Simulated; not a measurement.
# The cost of calculations on C3H2BF

C3H2BF (SMILES C#C[C+]=[BH-]F) has 7 atoms, and is taken here as neutral and with spin multiplicity 1. A run at the r²SCAN-D4/def2-SVP level (80 basis functions) needed 5.4 s, on 1 thread of an AMD EPYC (Zen 3). Every run below took under ten seconds.

Neighbour distances include: B–F 1.33 Å, C–C 1.23 to 1.31 Å, B–C 1.43 Å, C–H 1.05 Å. Single points, computed with an electronic-structure code. Hardware for each run: 1 thread of an AMD EPYC (Zen 3).
- r²SCAN-D4 (def2-SVP, 80 functions; no search from other starts): 5.4 s; energy −239.77984 hartree
- HF (STO-3G, 27 functions): 0.73 s; energy −235.62254 hartree

No cost ratio is given, since the runs differ in settings. A busy host probably lengthened the run of r²SCAN-D4/def2-SVP.

The r²SCAN-D4/def2-SVP run was launched with `dft run input.yaml --threads 1 --pin off --max-ram 2610MiB --events-out events.jsonl --progress --plain --runs-dir runs`.

Each time is the wall time of a single run on a host shared with other jobs, which makes it rough. The program was a development build of December 2026, and later builds may differ in speed. Unless noted, its times include a search for a lower state from other starts. The results hold for the settings shown, and need not be converged.
